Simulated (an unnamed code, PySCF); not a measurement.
Timings for C5H7BCl2: CCSD(T) and more

C5H7BCl2 (SMILES C=C(C=CC)B(Cl)Cl) has 15 atoms, and is taken here as neutral and with spin multiplicity 1. A run at the CCSD(T)/def2-SVP level (155 basis functions) took 45 s in the unnamed code, on 4 threads of an Arm Neoverse V1.

Neighbour distances: B–Cl 1.72 Å, C–C 1.33 to 1.49 Å, B–C 1.57 Å, C–H 1.08 to 1.09 Å. TDDFT calculations with polarisability, run with PySCF 2.14.0 (with in-house routines). Settings: density fitting. Each run used 1 thread of an Arm Neoverse N1.

Method  Basis                      Lowest singlet excitation (eV)  HOMO–LUMO gap (eV)  Notes
BLYP    3-21G (94 functions)       3.60                            3.22                6 singlets and 5 triplets
HSE06   def2-SVP (155 functions)   4.41                            4.44                3 singlets; Tamm–Dancoff
PBE0    def2-SVPD (230 functions)  4.16                            5.05                6 singlets and 2 triplets

No ratio to BLYP/3-21G is drawn for HSE06/def2-SVP or PBE0/def2-SVPD, since the runs differ in settings.

Another geometry was used too. Neighbour distances: B–Cl 1.77 Å, C–C 1.35 to 1.50 Å, B–C 1.56 Å, C–H 1.10 to 1.11 Å. Single points, computed with the unnamed code. Each run used 4 threads of an Arm Neoverse V1.

Method   Basis                       Energy (hartree)  Correlation energy (hartree)  Wall time  Notes
MP2      def2-TZVPP (368 functions)  −1138.54321       −1.28932                      14 s       16 frozen orbitals
CCSD(T)  def2-SVP (155 functions)    −1137.84381       −1.13544                      45 s       16 frozen orbitals

No cost ratio is given, since the runs differ in settings.

Neighbour distances: B–Cl 1.72 Å, C–C 1.33 to 1.49 Å, B–C 1.57 Å, C–H 1.08 to 1.09 Å. Single point, run with the unnamed code. Settings: def2-SVP (155 functions); no search from other starts. r²SCAN-D4 took 2.4 s on 4 threads of an Arm Neoverse V1. Result: energy −1139.40718 hartree.

The CCSD(T)/def2-SVP run was launched with:
    dft run input.yaml --threads 4 --pin off --max-ram 7830MiB --events-out events.jsonl --progress --plain --runs-dir runs

Each time is the wall time of a single run on a shared host, where other jobs can slow it. The unnamed code was a development build of December 2026, and later builds may differ in speed. Unless noted, its times include a search for a lower state from other starts. Results belong to these settings; their convergence is not shown here.
